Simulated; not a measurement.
# Timings for C4H12B4: PBE, CCSD(T) and more

C4H12B4 has 20 atoms, and is taken here as neutral and with spin multiplicity 1. A run at the CCSD(T)/def2-SVP level (172 basis functions) finished in 68 s, on 4 threads of an Arm Neoverse V1, building on an earlier run. Every run below took under five minutes.

Neighbour distances include: C–C 1.43 to 1.53 Å, B–C 1.53 to 1.76 Å, B–B 1.75 to 1.80 Å, C–H 1.10 to 1.11 Å. Single points, run with an electronic-structure code. Settings: no search from other starts. Hardware for each run: 4 threads of an Arm Neoverse V1.

| Method | Basis | Energy (hartree) | Correlation energy (hartree) | HOMO–LUMO gap (eV) | Dipole (D) | Wall time | Notes |
| --- | --- | --- | --- | --- | --- | --- | --- |
| PBE-D4 | def2-TZVP (320 functions) | −258.77461 | – | 5.02 | 0.86 | 6.5 s | started from an earlier run; also forces |
| revPBE-D4 | def2-TZVP (320 functions) | −259.13094 | – | 5.04 | – | 4.9 s | started from an earlier run |
| r²SCAN-D4 | def2-TZVP (320 functions) | −258.98941 | – | 5.39 | – | 9.5 s | started from an earlier run |
| HF | STO-3G (52 functions) | −254.06274 | – | 15.56 | – | 0.30 s |  |
| CAM-B3LYP-D4 | def2-TZVP (320 functions) | −258.98132 | – | 9.30 | – | 9.0 s | started from an earlier run |
| PBE0-D4 | def2-TZVP (320 functions) | −258.83147 | – | 6.97 | – | 9.0 s | started from an earlier run |
| r²SCAN0-D4 | def2-TZVP (320 functions) | −258.97650 | – | 7.18 | – | 11 s | started from an earlier run |
| MP2 | def2-TZVP (320 functions) | −258.36709 | −1.12019 | – | – | 8.5 s | 8 frozen orbitals; started from an earlier run |
| CCSD(T) | def2-SVP (172 functions) | −258.05556 | −1.07362 | – | – | 68 s | 8 frozen orbitals; started from an earlier run |

No ratio to PBE-D4/def2-TZVP is drawn for the higher levels, since the runs differ in settings.

The CCSD(T)/def2-SVP run was launched with `dft run in.yaml --threads 4 --pin off --events-out ev --progress --plain --max-ram 4787MiB`.

Times are wall-clock times, each measured once on a host shared with other jobs, which makes it rough. The program was a development build of December 2026, and later builds may differ in speed. Results belong to these settings; their convergence is not shown here.
